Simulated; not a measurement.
# How long does r²SCAN take for CH4ClGeLi?

CH4ClGeLi has 8 atoms, and is taken here as neutral and with spin multiplicity 1. A run at the r²SCAN-D4/def2-SVP level (93 basis functions) needed 1.9 s, on 2 threads of an Intel Xeon at 2.7 GHz. Every run below took under ten seconds.

Neighbour distances include: Ge–Cl 2.17 Å, Ge–C 2.03 Å, Li–Ge 2.88 Å, Li–Cl 2.26 Å. Single points, run with an electronic-structure code. Each one ran with 2 threads of an Intel Xeon at 2.7 GHz.

| Method | Basis | Energy (hartree) | Wall time | Notes |
| --- | --- | --- | --- | --- |
| r²SCAN-D4 | def2-SVP (93 functions) | −2584.70929 | 1.9 s | no search from other starts |
| HF | STO-3G (41 functions) | −2553.41455 | 0.38 s |  |

No ratio is drawn from the two times, since the runs differ in settings.

The r²SCAN-D4/def2-SVP run was launched with `dft run input.yaml --threads 2 --pin off --max-ram 4350MiB --events-out events.jsonl --progress --plain --runs-dir runs`.

Times are wall-clock times, each measured once on a host shared with other jobs, which makes it rough. The times of the program are those of a development build of December 2026. Unless noted, its times include a search for a lower state from other starts. The results hold for the settings shown, and need not be converged.
